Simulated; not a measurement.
# Pd4H7: results and run times by method

Pd4H7 has 11 atoms, and is taken here as neutral and with spin multiplicity 2. A run at the RPA@PBE/def2-TZVP level (202 basis functions) finished in 19 s, on 4 threads of an Arm Neoverse V1, building on an earlier run. Every run below took under five minutes.

Neighbour distances: Pd–Pd 2.64 to 2.82 Å, Pd–H 1.65 to 1.88 Å. Single points, run with an electronic-structure code. Settings: def2-TZVP (202 functions); unrestricted; no search from other starts; core potential; started from an earlier run. Each one ran with 4 threads of an Arm Neoverse V1.

| Method | Energy (hartree) | Correlation energy (hartree) | Dipole (D) | Wall time | Notes |
| --- | --- | --- | --- | --- | --- |
| LDA | −514.98285 | – | – | 3.4 s |  |
| PBE-D4 | −515.97371 | – | 1.23 | 8.0 s | also forces |
| r²SCAN-D4 | −516.06410 | – | – | 15 s |  |
| PBE0-D4 | −515.81582 | – | – | 14 s |  |
| ωB97M-V | −515.49287 | – | – | 2.3 min |  |
| B2PLYP | −515.24981 | – | – | 23 s | no frozen orbitals |
| MP2 | −514.26078 | −2.13882 | – | 13 s | no frozen orbitals |
| RPA@PBE | −514.90127 | −2.94501 | – | 19 s | no frozen orbitals |

No ratio to PBE-D4 is drawn for the higher levels, since the runs differ in settings. ⟨S²⟩ of the unrestricted determinant reaches 1.56, against 0.75 for a pure spin state.

The RPA@PBE run was launched with `dft run in.yaml --threads 4 --pin off --events-out ev --progress --plain --max-ram 4787MiB`.

Times are wall-clock times, each measured once on a shared host, where other jobs can slow it. The times of the program are those of a development build of December 2026. The results hold for the settings shown, and need not be converged.
